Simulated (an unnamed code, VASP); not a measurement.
# What PBEsol and HSE06 cost for Ga5Al3As8

The system is an interface cell of composition Ga5Al3As8. A run at the HSE06 level (16 atoms, 4×4×1 k mesh) finished in 48 min in VASP, with 1 MPI rank on an AMD EPYC (Zen 5).

Cell: 16 atoms, edges of 3.989, 3.989 and 26.306 Å, angles of 90°, 90° and 120°. Single points with forces and stress, computed with VASP 6.6.1. Settings: plane waves to 400 eV with PAW (Al, As, Ga_d); no spin polarisation.
- PBEsol (6×6×1 mesh): 5.7 min with 1 MPI rank on an Intel Xeon Platinum 8481C (Sapphire Rapids); gap 0.73 eV, largest force 0.012 eV/Å
- HSE06 (4×4×1 mesh; PRECFOCK = Fast): 48 min with 1 MPI rank on an AMD EPYC (Zen 5); gap 1.61 eV, largest force 0.065 eV/Å

No ratio is drawn from the two times, since the runs differ in hardware and settings. The time of HSE06 includes a first step with PBE, which took 86 s.

The cell is the same as above. Single point with forces, populations and analysis of states, computed with the unnamed code. Settings: plane waves to 420 eV with PAW; a 4×4×1 k mesh; no spin polarisation. HSE06 result: gap 1.61 eV, largest force 0.059 eV/Å.

Each step of the HSE06 (VASP) run was launched with `mpirun -np 1 vasp_std > vasp.out`.

Each time is the wall time of a single run on a shared host, where other jobs can slow it. The unnamed code was a development build of December 2026. Gaps lie between the cell's highest filled and lowest empty level on the k mesh. The results hold for the settings shown, and need not be converged.
